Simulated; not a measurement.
MgTa2B2H2 at 2 levels of theory: results, times and hardware

The system is a crystal of composition MgTa2B2H2. A run at the r²SCAN level (7 atoms, 12×12×4 k mesh) took 11 s, on 1 thread of an Intel Xeon Platinum 8488C (Sapphire Rapids). Every run below took under a minute.

Starting cell: 7 atoms, space group P-3m1, edges of 3.466, 3.466 and 7.654 Å, angles of 90°, 90° and 120°, 11.38 Å³ per atom. Relaxation of cell and atoms, computed with an electronic-structure code. Settings: plane waves to 420 eV with PAW; a 4×4×2 k mesh; no spin polarisation. PBE took 18 s on 1 thread of an Intel Xeon Platinum 8488C (Sapphire Rapids). Result: relaxed volume 10.98 Å³/atom, gap 0.05 eV.

Another cell: 7 atoms, space group P-3m1, edges of 3.047, 3.047 and 9.582 Å, angles of 90°, 90° and 120°, 11.01 Å³ per atom. Single point with forces and stress, computed with an electronic-structure code. Settings: plane waves to 500 eV with PAW; a 12×12×4 k mesh; no spin polarisation. r²SCAN took 11 s on 1 thread of an Intel Xeon Platinum 8488C (Sapphire Rapids). Result: no gap, pressure −2.0 GPa, largest force 0.087 eV/Å.

The r²SCAN run was launched with:
    dft run input.yaml --threads 1 --pin off --max-ram 2560MiB --backend cpu --events-out ev --progress --plain --runs-dir out

Times are wall-clock times, each measured once on a host shared with other jobs, which makes it rough. The program was a development build of December 2026, and later builds may differ in speed. Gaps are read on the k mesh, which can miss the band edges. The results hold for the settings shown, and need not be converged.
